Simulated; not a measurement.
# What BHLYP and B3LYP cost for C2H5FO2S

C2H5FO2S (SMILES COC(O)(F)S) has 11 atoms, and is taken here as neutral and with spin multiplicity 1. A geometry optimisation at the B3LYP/def2-SVP level (113 basis functions) took 12 s, on 2 threads of an AMD EPYC 9R45 (Zen 5). Every run below took under a minute.

Neighbour distances at the start include: C–S 1.75 Å, C–F 1.34 Å, C–O 1.41 to 1.49 Å, S–H 1.33 Å. Geometry optimisations, run with an electronic-structure code.
- B3LYP (def2-SVP, 113 functions): 12 s on 2 threads of an AMD EPYC 9R45 (Zen 5); energy −727.33532 hartree, dipole 2.48 D
- BHLYP-D4 (6-31G, 68 functions; no search from other starts): 39 s on 1 thread of an Arm Neoverse V1; energy −727.36499 hartree, dipole 3.15 D

No ratio is drawn from the two times, since the runs differ in hardware and settings.

The B3LYP/def2-SVP run was launched with `dft run input.yaml --threads 2 --pin off --max-ram 3072MiB --backend cpu --events-out ev --progress --plain --runs-dir out`.

Times are wall-clock times, each measured once on a shared host, where other jobs can slow it. The program was a development build of December 2026, and later builds may differ in speed. Unless noted, its times include a search for a lower state from other starts. Results belong to these settings; their convergence is not shown here.
